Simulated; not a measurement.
What LDA and B2PLYP cost for AgPH3I

AgPH3I (SMILES [PH3+][Ag-][I]) has 6 atoms, and is taken here as neutral and with spin multiplicity 1. A geometry optimisation at the B2PLYP/def2-TZVPP level (190 basis functions) needed 68 s, on 4 threads of an Arm Neoverse V1.

Neighbour distances at the start: Ag–I 2.59 Å, Ag–P 2.36 Å, P–H 1.43 Å. Geometry optimisations, computed with an electronic-structure code. Settings: core potential.

Method     Basis                       Energy (hartree)  Dipole (D)  Wall time  Hardware                          Notes
LDA        def2-SVP (90 functions)     −785.81427        7.63        6.2 s      2 threads, Arm Neoverse V1
r²SCAN-D4  def2-TZVPP (190 functions)  −788.08421        7.94        15 s       4 threads, AMD EPYC 7R43 (Zen 3)
HF         def2-SVP (90 functions)     −785.18919        10.55       9.0 s      2 threads, Arm Neoverse V1
B3LYP-D4   def2-TZVPP (190 functions)  −788.12277        8.26        16 s       4 threads, AMD EPYC 7R43 (Zen 3)
PBE0-D4    def2-TZVPP (190 functions)  −787.82224        8.33        29 s       4 threads, Arm Neoverse N1
B2PLYP     def2-TZVPP (190 functions)  −787.56093        –           68 s       4 threads, Arm Neoverse V1        9 frozen orbitals

No ratio to LDA/def2-SVP is drawn for the higher levels, since the runs differ in hardware and settings.

The B2PLYP/def2-TZVPP run was launched with:
    dft run input.yaml --threads 4 --pin off --max-ram 10240MiB --backend cpu --events-out ev --progress --plain --runs-dir out

Each time is the wall time of a single run on a host shared with other jobs, which makes it rough. The times of the program are those of a development build of December 2026. Unless noted, its times include a search for a lower state from other starts. The results hold for the settings shown, and need not be converged.
